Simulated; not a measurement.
# What MP2 and CCSD(T) cost for GaGeH5OF

GaGeH5OF has 9 atoms, and is taken here with a charge of +1 and with spin multiplicity 1. A run at the CCSD(T)/def2-SVP level (117 basis functions) needed 9.3 s, on 2 threads of an Intel Xeon 6975P-C (Granite Rapids). Every run below took under ten seconds.

Neighbour distances include: Ge–F 1.80 Å, Ga–F 2.13 Å, Ge–O 1.82 Å, Ga–O 2.11 Å. Single points, run with an electronic-structure code. Each run used 2 threads of an Intel Xeon 6975P-C (Granite Rapids).
- MP2 (def2-TZVPP, 228 functions; 20 frozen orbitals): 3.9 s; energy −4176.71842 hartree, correlation energy −0.96693 hartree
- CCSD(T) (def2-SVP, 117 functions; 20 frozen orbitals): 9.3 s; energy −4175.85844 hartree, correlation energy −0.84275 hartree

No cost ratio is given, since the runs differ in settings.

The CCSD(T)/def2-SVP run was launched with `dft run input.yaml --threads 2 --pin off --max-ram 4350MiB --events-out events.jsonl --progress --plain --runs-dir runs`.

Times are wall-clock times, each measured once on a host shared with other jobs, which makes it rough. The program was a development build of December 2026, and later builds may differ in speed. Unless noted, its times include a search for a lower state from other starts. Results belong to these settings; their convergence is not shown here.
